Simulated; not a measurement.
# What HF and r²SCAN cost for Al2SiNH7

Al2SiNH7 has 11 atoms, and is taken here as neutral and with spin multiplicity 1. A run at the r²SCAN-D4/def2-SVP level (103 basis functions) needed 1.1 s, on 2 threads of an Intel Xeon 6975P-C (Granite Rapids). Every run below took under ten seconds.

Neighbour distances include: Al–Si 2.52 to 2.83 Å, Al–Al 2.78 Å, Si–N 1.70 Å, Al–N 1.87 Å. Single points, run with an electronic-structure code. Each run used 2 threads of an Intel Xeon 6975P-C (Granite Rapids).
- r²SCAN-D4 (def2-SVP, 103 functions; no search from other starts): 1.1 s; energy −832.90413 hartree, HOMO–LUMO gap 3.01 eV
- HF (STO-3G, 39 functions): 0.12 s; energy −821.42243 hartree

No ratio is drawn from the two times, since the runs differ in settings.

The r²SCAN-D4/def2-SVP run was launched with `dft run input.yaml --threads 2 --pin off --max-ram 4350MiB --events-out events.jsonl --progress --plain --runs-dir runs`.

Times are wall-clock times, each measured once on a host shared with other jobs, which makes it rough. The times of the program are those of a development build of December 2026. Unless noted, its times include a search for a lower state from other starts. The results hold for the settings shown, and need not be converged.
